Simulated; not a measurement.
# La2Os at 3 levels of theory: results, times and hardware

The system is a crystal of composition La2Os. A run at the r²SCAN level (3 atoms, 12×12×8 k mesh) took 64 s, on 1 thread of an Intel Xeon 6975P-C (Granite Rapids). Every run below took under five minutes.

Cell: 3 atoms, space group P-3m1, edges of 4.256, 4.256 and 6.515 Å, angles of 90°, 90° and 120°, 34.07 Å³ per atom. Single points with forces and stress, computed with an electronic-structure code. Settings: no spin polarisation. Hardware for each run: 1 thread of an Intel Xeon 6975P-C (Granite Rapids).

| Method | Basis | k mesh | Gap (eV) | Pressure (GPa) | Largest force (eV/Å) | Wall time | Notes |
| --- | --- | --- | --- | --- | --- | --- | --- |
| LDA | PAW, 420 eV | 12×12×8 | none | −4.3 | 0.505 | 42 s | also bands on a path, DOS, Bader charges and populations |
| PBE | PAW, 420 eV | 6×6×4 | none | 0.1 | 0.010 | 2.2 s |  |
| r²SCAN | PAW, 500 eV | 12×12×8 | none | −0.7 | 0.163 | 64 s | also bands on a path, DOS, Bader charges and populations |

No ratio to PBE is drawn for r²SCAN, since the runs differ in settings.

The r²SCAN run was launched with `dft run input.yaml --threads 1 --pin off --max-ram 3072MiB --backend cpu --events-out ev --progress --plain --runs-dir out`.

Times are wall-clock times, each measured once on a host shared with other jobs, which makes it rough. The times of the program are those of a development build of December 2026. The results hold for the settings shown, and need not be converged.
